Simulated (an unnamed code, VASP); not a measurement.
# How long does r²SCAN take for Co2Si4?

The system is a slab of composition Co2Si4. A run at the r²SCAN+rVV10 level (6 atoms, 12×12×1 k mesh) finished in 16 s in the unnamed code, on 4 threads of an Intel Xeon Platinum 8488C (Sapphire Rapids).

Starting cell: 6 atoms, edges of 3.840, 3.840 and 17.632 Å, angles of 90°, 90° and 120°. Relaxations of the atoms, run with VASP 6.6.1. Settings: plane waves to 520 eV with PAW (Co, Si); an 18×18×1 k mesh; no spin polarisation.

| Method | Gap (eV) |
| --- | --- |
| LDA | none |
| PBE | none |

Another structure of this composition: 6 atoms, edges of 3.591, 3.591 and 25.650 Å, angles of 90°, 90° and 120°. Single point with forces and fields on a grid, run with the unnamed code. Settings: plane waves to 500 eV with PAW (an earlier set); a 12×12×1 k mesh; no spin polarisation. r²SCAN+rVV10 took 16 s on 4 threads of an Intel Xeon Platinum 8488C (Sapphire Rapids). Result: no gap, largest force 0.013 eV/Å.

The r²SCAN+rVV10 run was launched with `dft run input.yaml --threads 4 --pin off --max-ram 11264MiB --backend cpu --events-out ev --progress --plain --runs-dir out`.

Times are wall-clock times, each measured once on a shared host, where other jobs can slow it. The unnamed code was a development build of December 2026, and later builds may differ in speed. Results belong to these settings; their convergence is not shown here.
